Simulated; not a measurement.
Timings for Pt2In3: PBE and r²SCAN

The system is a crystal of composition Pt2In3. A relaxation of cell and atoms at the r²SCAN level (5 atoms, 12×12×8 k mesh) finished in 2.3 min, on 4 threads of an Intel Xeon at 2.5 GHz (Skylake/Cascade Lake). Every run below took under five minutes.

Starting cell: 5 atoms, space group P-3m1, edges of 4.643, 4.643 and 5.579 Å, angles of 90°, 90° and 120°, 20.84 Å³ per atom. Relaxations of cell and atoms, run with an electronic-structure code. Settings: a 12×12×8 k mesh; no spin polarisation.

Method  Basis        Relaxed volume (Å³/atom)  Gap (eV)  Wall time  Hardware
PBE     PAW, 420 eV  20.79                     none      1.9 min    1 thread, Arm Neoverse V2
r²SCAN  PAW, 500 eV  20.12                     none      2.3 min    4 threads, Intel Xeon at 2.5 GHz (Skylake/Cascade Lake)

No cost ratio is given, since the runs differ in hardware and settings.

The r²SCAN run was launched with:
    dft run input.yaml --threads 4 --pin off --max-ram 8192MiB --backend cpu --events-out ev --progress --plain --runs-dir out

Times are wall-clock times, each measured once on a shared host, where other jobs can slow it. The times of the program are those of a development build of December 2026. Results belong to these settings; their convergence is not shown here.
